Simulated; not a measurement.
# Timings for C3H2S: PBE, CCSD(T) and more

C3H2S (SMILES S=c1cc1) has 6 atoms, and is taken here as neutral and with spin multiplicity 1. A run at the CCSD(T)/def2-TZVPP level (163 basis functions) took 19 s, on 2 threads of an Intel Xeon Platinum 8259CL (Cascade Lake). Every run below took under a minute.

Neighbour distances: C–S 1.61 Å, C–C 1.33 to 1.42 Å, C–H 1.08 Å. Single points, computed with an electronic-structure code. Settings: def2-TZVPP (163 functions). Hardware for each run: 2 threads of an Intel Xeon Platinum 8259CL (Cascade Lake).
- PBE-D4: 1.6 s; energy −513.35116 hartree
- r²SCAN-D4: 3.0 s; energy −513.56812 hartree
- B3LYP-D4: 2.4 s; energy −513.68891 hartree
- PBE0-D4: 2.7 s; energy −513.38734 hartree, HOMO–LUMO gap 4.58 eV
- ωB97M-V: 6.0 s; energy −513.59772 hartree
- CCSD(T) (8 frozen orbitals): 19 s; energy −512.92663 hartree, correlation energy −0.67378 hartree

At the same numerical settings on the same kind of machine, r²SCAN-D4 took about 1.8 times as long as PBE-D4, ωB97M-V about 3.8 times and CCSD(T) about 12 times.

The CCSD(T) run was launched with `dft run in.yaml --threads 2 --pin off --events-out ev --progress --plain --max-ram 4352MiB`.

Each time is the wall time of a single run on a shared host, where other jobs can slow it. The times of the program are those of a development build of December 2026. Unless noted, its times include a search for a lower state from other starts. The results hold for the settings shown, and need not be converged.
